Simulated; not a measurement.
# C4H6FNO at 3 levels of theory: results, times and hardware

C4H6FNO (SMILES CC(F)=CC(N)=O) has 13 atoms, and is taken here as neutral and with spin multiplicity 1. A run at the CCSD(T)/def2-SVP level (128 basis functions) finished in 38 s, on 2 threads of an Arm Neoverse V2.

Neighbour distances include: C–F 1.36 Å, C–O 1.22 Å, C–N 1.36 Å, C–C 1.34 to 1.50 Å. Single points, run with an electronic-structure code. Hardware for each run: 2 threads of an Arm Neoverse V2.

| Method | Basis | Energy (hartree) | Correlation energy (hartree) | Wall time | Notes |
| --- | --- | --- | --- | --- | --- |
| MP2 | def2-TZVPP (301 functions) | −385.20506 | −1.32900 | 11 s | 7 frozen orbitals |
| CCSD(T) | def2-SVP (128 functions) | −384.56288 | −1.13967 | 38 s | 7 frozen orbitals |

No ratio is drawn from the two times, since the runs differ in settings.

Another geometry was used too. Neighbour distances include: C–F 1.36 Å, C–O 1.21 Å, C–N 1.35 Å, C–C 1.33 to 1.49 Å. Single point, run with an electronic-structure code. Settings: def2-SVP (128 functions); no search from other starts. r²SCAN-D4 took 2.0 s on 2 threads of an Arm Neoverse V2. Result: energy −385.36974 hartree.

The CCSD(T)/def2-SVP run was launched with `dft run input.yaml --threads 2 --pin off --max-ram 4350MiB --events-out events.jsonl --progress --plain --runs-dir runs`.

Each time is the wall time of a single run on a shared host, where other jobs can slow it. The times of the program are those of a development build of December 2026. Unless noted, its times include a search for a lower state from other starts. The results hold for the settings shown, and need not be converged.
